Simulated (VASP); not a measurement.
# What PBEsol and HSE06 cost for Ge2Si14

The system is an interface cell of composition Ge2Si14. A run at the HSE06 level (16 atoms, 4×3×1 k mesh) took 9.4 min in VASP, on one NVIDIA H100 GPU and 4 MPI ranks on an AMD EPYC 7R13 (Zen 3).

Cell: 16 atoms, edges of 3.842, 5.433 and 15.490 Å, angles of 90°. Single points with forces and stress, run with VASP 6.6.1. Settings: plane waves to 410 eV with PAW (Ge_d, Si); no spin polarisation.
- PBEsol (6×4×2 mesh): 4.6 min with 1 MPI rank on an AMD EPYC (Zen 5); gap 0.31 eV, largest force 0.017 eV/Å
- HSE06 (4×3×1 mesh; PRECFOCK = Fast): 9.4 min on one NVIDIA H100 GPU and 4 MPI ranks on an AMD EPYC 7R13 (Zen 3); gap 1.05 eV, largest force 0.021 eV/Å

No cost ratio is given, since the runs differ in hardware and settings. The time of HSE06 includes a first step with PBE, which took 28 s.

Each step of the HSE06 run was launched with `mpirun -np 4 vasp_std > vasp.out`.

Times are wall-clock times, each measured once on a host shared with other jobs, which makes it rough. Other jobs may have used the GPU too. Gaps lie between the cell's highest filled and lowest empty level on the k mesh. Results belong to these settings; their convergence is not shown here.
